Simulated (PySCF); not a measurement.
# C4H7NO3Si: results and run times by method

C4H7NO3Si (SMILES C=C(NC=O)C(=O)O[SiH3]) has 16 atoms, and is taken here as neutral and with spin multiplicity 1. An NMR calculation at the PBE0/pcSseg-1 level (195 basis functions) finished in 25 s in PySCF, on 1 thread of an Intel Xeon Platinum 8581C (Emerald Rapids). Every run below took under a minute.

Neighbour distances include: Si–O 1.67 Å, C–O 1.20 to 1.31 Å, C–N 1.36 to 1.40 Å, C–C 1.33 to 1.49 Å. NMR calculations, run with PySCF 2.14.0 (with in-house routines). Settings: pcSseg-1 (195 functions); density fitting. Each one ran with 1 thread of an Intel Xeon Platinum 8581C (Emerald Rapids).

| Method | Mean C shielding (ppm) | Mean H shielding (ppm) | HOMO–LUMO gap (eV) | Wall time |
| --- | --- | --- | --- | --- |
| BHandHLYP | 36.5 | 25.59 | 7.66 | 26 s |
| PBE0 | 40.0 | 25.27 | 5.58 | 25 s |

Each time is the wall time of a single run on a host shared with other jobs, which makes it rough. The results hold for the settings shown, and need not be converged.
